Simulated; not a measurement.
# What PBE and CCSD(T) cost for TiSi2NH8OCl3

TiSi2NH8OCl3 has 16 atoms, and is taken here as neutral and with spin multiplicity 1. A run at the CCSD(T)/def2-TZVPP level (448 basis functions) took 54 s, on one NVIDIA H100 GPU and 4 threads of an AMD EPYC 7R13 (Zen 3). Every run below took under a minute.

Neighbour distances include: Ti–Cl 2.20 to 2.24 Å, Ti–Si 3.12 to 3.19 Å, Ti–O 2.32 Å, Ti–N 1.85 Å. The geometry need not be a minimum. Single points, computed with an electronic-structure code.

| Method | Basis | Energy (hartree) | Correlation energy (hartree) | HOMO–LUMO gap (eV) | Wall time | Hardware | Notes |
| --- | --- | --- | --- | --- | --- | --- | --- |
| LDA | def2-TZVPP (448 functions) | −2934.44037 | – | – | 5.5 s | 1 × NVIDIA H100 + 4 threads, AMD EPYC 7R13 (Zen 3) |  |
| PBE-D4 | def2-TZVPP (448 functions) | −2943.05275 | – | – | 5.5 s | 1 × NVIDIA H100 + 4 threads, AMD EPYC 7R13 (Zen 3) |  |
| B97M-V | def2-TZVPP (448 functions) | −2943.52884 | – | – | 8.5 s | 1 × NVIDIA H100 + 4 threads, AMD EPYC 7R13 (Zen 3) |  |
| r²SCAN-D4 | def2-TZVPP (448 functions) | −2944.04806 | – | – | 5.5 s | 1 × NVIDIA H100 + 4 threads, AMD EPYC 7R13 (Zen 3) |  |
| HF | STO-3G (81 functions) | −2907.45665 | – | – | 0.92 s | 4 threads, AMD EPYC 7R13 (Zen 3) |  |
| B3LYP-D4 | def2-TZVPP (448 functions) | −2944.40603 | – | – | 4.3 s | 1 × NVIDIA H100 + 4 threads, AMD EPYC 7R13 (Zen 3) |  |
| PBE0-D4 | def2-TZVPP (448 functions) | −2943.22753 | – | 5.10 | 6.0 s | 1 × NVIDIA H100 + 4 threads, AMD EPYC 7R13 (Zen 3) |  |
| ωB97M-V | def2-TZVPP (448 functions) | −2944.03466 | – | – | 8.0 s | 1 × NVIDIA H100 + 4 threads, AMD EPYC 7R13 (Zen 3) |  |
| PBE-QIDH | def2-TZVPP (448 functions) | −2942.67067 | – | – | 7.0 s | 1 × NVIDIA H100 + 4 threads, AMD EPYC 7R13 (Zen 3) | 32 frozen orbitals |
| MP2 | def2-QZVPP (797 functions) | −2941.11755 | −1.89642 | – | 8.5 s | 1 × NVIDIA H100 + 4 threads, AMD EPYC 7R13 (Zen 3) | 32 frozen orbitals |
| RPA@PBE | def2-TZVPP (448 functions) | −2941.83062 | −2.85559 | – | 7.0 s | 1 × NVIDIA H100 + 4 threads, AMD EPYC 7R13 (Zen 3) | 32 frozen orbitals |
| CCSD(T) | def2-TZVPP (448 functions) | −2941.05350 | −1.91030 | – | 54 s | 1 × NVIDIA H100 + 4 threads, AMD EPYC 7R13 (Zen 3) | 32 frozen orbitals |

No ratio to PBE-D4/def2-TZVPP is drawn for the higher levels, because of different settings or a GPU on a shared host.

The CCSD(T)/def2-TZVPP run was launched with `dft run in.yaml --threads 4 --pin off --events-out ev --progress --plain --max-ram 46080MiB --backend cuda --devices 0, --max-vram 37GiB`.

Each time is the wall time of a single run on a shared host, where other jobs can slow it. Other jobs may have used the GPU too. The times of the program are those of a development build of December 2026. Unless noted, its times include a search for a lower state from other starts. Results belong to these settings; their convergence is not shown here.
